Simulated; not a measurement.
The cost of calculations on Ta2Sn3

The system is a crystal of composition Ta2Sn3. A run at the r²SCAN level (5 atoms, 12×12×12 k mesh) needed 70 s, on 1 thread of an Intel Xeon at 2.7 GHz. Every run below took under five minutes.

Starting cell: 5 atoms, space group I4/mmm, edges of 5.668 Å, angles of 122.9°, 122.9° and 85.1°, 24.53 Å³ per atom. Relaxation of cell and atoms, computed with an electronic-structure code. Settings: plane waves to 420 eV with PAW; a 4×4×4 k mesh; no spin polarisation. PBE took 53 s on 1 thread of an Intel Xeon at 2.7 GHz. Result: relaxed volume 30.82 Å³/atom, no gap.

Another cell: 5 atoms, space group I4/mmm, edges of 8.229 Å, angles of 154.3°, 154.3° and 36.7°, 20.92 Å³ per atom. Single point with forces and stress, computed with an electronic-structure code. Settings: plane waves to 500 eV with PAW; a 12×12×12 k mesh; no spin polarisation. r²SCAN took 70 s on 1 thread of an Intel Xeon at 2.7 GHz. Result: no gap, pressure −2.7 GPa, largest force 0.082 eV/Å.

The r²SCAN run was launched with:
    dft run input.yaml --threads 1 --pin off --max-ram 2560MiB --backend cpu --events-out ev --progress --plain --runs-dir out

Times are wall-clock times, each measured once on a shared host, where other jobs can slow it. The times of the program are those of a development build of December 2026. Results belong to these settings; their convergence is not shown here.
